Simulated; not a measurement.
How long does CCSD(T) take for CH5BO2S?

CH5BO2S (SMILES OBSCO) has 10 atoms, and is taken here as neutral and with spin multiplicity 1. A run at the CCSD(T)/def2-TZVPP level (236 basis functions) took 92 s, on 4 threads of an Arm Neoverse V2.

Neighbour distances include: C–S 1.83 Å, B–S 1.80 Å, C–O 1.39 Å, B–O 1.35 Å. Single points, computed with an electronic-structure code. Each one ran with 4 threads of an Arm Neoverse V2.

Method     Basis                       Energy (hartree)  Correlation energy (hartree)  HOMO–LUMO gap (eV)  Dipole (D)  Wall time  Notes
PBE-D4     def2-TZVPP (236 functions)  −614.35729        –                             5.17                0.63        2.2 s      also forces
r²SCAN-D4  def2-TZVPP (236 functions)  −614.63523        –                             5.78                0.67        4.4 s      also forces
PBE0-D4    def2-TZVPP (236 functions)  −614.39878        –                             7.36                –           2.5 s
ωB97M-V    def2-TZVPP (236 functions)  −614.67532        –                             11.44               0.75        9.0 s      also forces
ωB97X-V    def2-TZVPP (236 functions)  −614.64617        –                             11.85               –           6.5 s
B2PLYP     def2-TZVPP (236 functions)  −614.48924        –                             –                   –           4.6 s      9 frozen orbitals
MP2        def2-QZVPP (448 functions)  −613.91220        −1.00033                      –                   –           17 s       9 frozen orbitals
CCSD(T)    def2-TZVPP (236 functions)  −613.89221        −1.00180                      –                   –           92 s       9 frozen orbitals

On like hardware and at like settings, B2PLYP/def2-TZVPP took about 1.9 times as long as PBE0-D4/def2-TZVPP, and CCSD(T)/def2-TZVPP about 37 times. No ratio to PBE0-D4/def2-TZVPP is drawn for MP2/def2-QZVPP, since the runs differ in settings.

The CCSD(T)/def2-TZVPP run was launched with:
    dft run in.yaml --threads 4 --pin off --events-out ev --progress --plain --max-ram 10444MiB

Each time is the wall time of a single run on a host shared with other jobs, which makes it rough. The program was a development build of December 2026, and later builds may differ in speed. Unless noted, its times include a search for a lower state from other starts. The results hold for the settings shown, and need not be converged.
